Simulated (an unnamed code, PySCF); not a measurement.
Timings for C4H12BN: CCSD(T) and more

C4H12BN (SMILES CCCB(C)N) has 18 atoms, and is taken here as neutral and with spin multiplicity 1. A run at the CCSD(T)/def2-SVP level (144 basis functions) finished in 24 s in the unnamed code, on 4 threads of an Arm Neoverse V1.

Neighbour distances include: C–C 1.52 to 1.53 Å, B–N 1.40 Å, B–C 1.58 to 1.59 Å, N–H 1.01 Å. Single points, computed with the unnamed code. Each one ran with 4 threads of an Arm Neoverse V1.

Method   Basis                       Energy (hartree)  Correlation energy (hartree)  HOMO–LUMO gap (eV)  Dipole (D)  Wall time  Notes
PBE0     def2-SVPD (216 functions)   −238.86572        –                             8.34                1.24        5.4 s      also forces
MP2      def2-TZVPP (354 functions)  −238.77519        −1.02657                      –                   –           7.8 s      6 frozen orbitals
CCSD(T)  def2-SVP (144 functions)    −238.43114        −0.94263                      –                   –           24 s       6 frozen orbitals

No ratio to PBE0/def2-SVPD is drawn for MP2/def2-TZVPP or CCSD(T)/def2-SVP, since the runs differ in settings.

Another geometry was used too. Neighbour distances include: C–C 1.53 Å, B–N 1.38 Å, B–C 1.59 to 1.60 Å, N–H 1.01 Å. NMR calculations, run with PySCF 2.14.0 (with in-house routines). Settings: density fitting. Hardware for each run: 1 thread of an Arm Neoverse V1.

Method  Basis                     Mean C shielding (ppm)  Mean H shielding (ppm)  HOMO–LUMO gap (eV)
OPBE    pcSseg-1 (162 functions)  168.6                   30.31                   7.02
PBE0    MINI (42 functions)       205.6                   29.32                   9.87

Another geometry was used too. Neighbour distances include: C–C 1.52 to 1.54 Å, B–N 1.38 Å, B–C 1.59 to 1.60 Å, N–H 1.01 Å. Single point, run with the unnamed code. Settings: def2-SVP (144 functions); no search from other starts. r²SCAN-D4 took 1.5 s on 4 threads of an Arm Neoverse V1. Result: energy −238.98924 hartree.

The CCSD(T)/def2-SVP run was launched with:
    dft run input.yaml --threads 4 --pin off --max-ram 7830MiB --events-out events.jsonl --progress --plain --runs-dir runs

Times are wall-clock times, each measured once on a shared host, where other jobs can slow it. The unnamed code was a development build of December 2026, and later builds may differ in speed. Unless noted, its times include a search for a lower state from other starts. The results hold for the settings shown, and need not be converged.
